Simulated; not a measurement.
# Si26C26S at 3 levels of theory: results, times and hardware

The system is a supercell of composition Si26C26S with a charge of +1 per cell. A run at the HSE06 level (53 atoms, 1×1×1 shifted k mesh) took 41 s, on one NVIDIA H100 GPU and 2 threads of an AMD EPYC 7R13 (Zen 3), building on an earlier run. Every run below took under a minute.

Cell: 53 atoms, edges of 9.291 Å, angles of 60°, 10.70 Å³ per atom. Single points with forces, run with an electronic-structure code. Settings: spin-polarised; total moment held. Each one ran with one NVIDIA H100 GPU and 2 threads of an AMD EPYC 7R13 (Zen 3).
- PBE (plane waves to 420 eV with PAW (an earlier set); 2×2×2 shifted mesh; started from an earlier run; also populations, field gradients and analysis of states): 17 s; gap 0.31 eV, largest force 0.005 eV/Å, net moment 1.00 μB
- r²SCAN (plane waves to 500 eV with PAW (an earlier set); 2×2×2 shifted mesh): 15 s; gap 1.00 eV, largest force 0.354 eV/Å, net moment 1.00 μB
- HSE06 (plane waves to 420 eV with PAW (an earlier set); 1×1×1 shifted mesh; started from an earlier run; also populations, field gradients and analysis of states): 41 s; largest force 0.565 eV/Å

No ratio to PBE is drawn for r²SCAN or HSE06, since the runs differ in settings. At one k point in this cell, the results of HSE06 may be off.

Each time is the wall time of a single run on a shared host, where other jobs can slow it. Other jobs may have used the GPU too. The program was a development build of December 2026, and later builds may differ in speed. With spin, its times can include a search for a lower state. Gaps lie between the cell's highest filled and lowest empty level on the k mesh. The 1×1×1 mesh is coarse, and a denser one would cost more. Results belong to these settings; their convergence is not shown here.
